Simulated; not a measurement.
# What PBE and CCSD(T) cost for C5H3F5

C5H3F5 has 13 atoms, and is taken here with a charge of +1 and with spin multiplicity 2. A run at the CCSD(T)/def2-TZVPP level (352 basis functions) took 87 s, on one NVIDIA H100 GPU and 4 threads of an AMD EPYC 7R13 (Zen 3).

Neighbour distances: C–F 1.32 to 1.37 Å, C–C 1.33 to 1.55 Å, C–H 1.09 Å. Single points, computed with an electronic-structure code. Settings: unrestricted. Hardware for each run: one NVIDIA H100 GPU and 4 threads of an AMD EPYC 7R13 (Zen 3).

| Method | Basis | Energy (hartree) | Correlation energy (hartree) | Wall time | Notes |
| --- | --- | --- | --- | --- | --- |
| PBE-D4 | def2-TZVPP (352 functions) | −690.75093 | – | 8.5 s |  |
| r²SCAN-D4 | def2-TZVPP (352 functions) | −691.13459 | – | 8.0 s |  |
| B3LYP-D4 | def2-TZVPP (352 functions) | −691.44580 | – | 8.5 s |  |
| PBE0-D4 | def2-TZVPP (352 functions) | −690.74843 | – | 8.0 s |  |
| ωB97M-V | def2-TZVPP (352 functions) | −691.25484 | – | 9.0 s |  |
| B2PLYP | def2-TZVPP (352 functions) | −690.99880 | – | 8.0 s | 10 frozen orbitals |
| MP2 | def2-QZVPP (660 functions) | −690.35305 | −2.14325 | 14 s | 10 frozen orbitals |
| CCSD(T) | def2-TZVPP (352 functions) | −690.25940 | −2.07851 | 87 s | 10 frozen orbitals |

No ratio to PBE-D4/def2-TZVPP is drawn for the higher levels, because of different settings or searches for a lower state.

The CCSD(T)/def2-TZVPP run was launched with `dft run in.yaml --threads 4 --pin off --events-out ev --progress --plain --max-ram 66560MiB --backend cuda --devices 0, --max-vram 37GiB`.

Times are wall-clock times, each measured once on a host shared with other jobs, which makes it rough. Other jobs may have used the GPU too. The times of the program are those of a development build of December 2026. Unless noted, its times include a search for a lower state from other starts. Results belong to these settings; their convergence is not shown here.
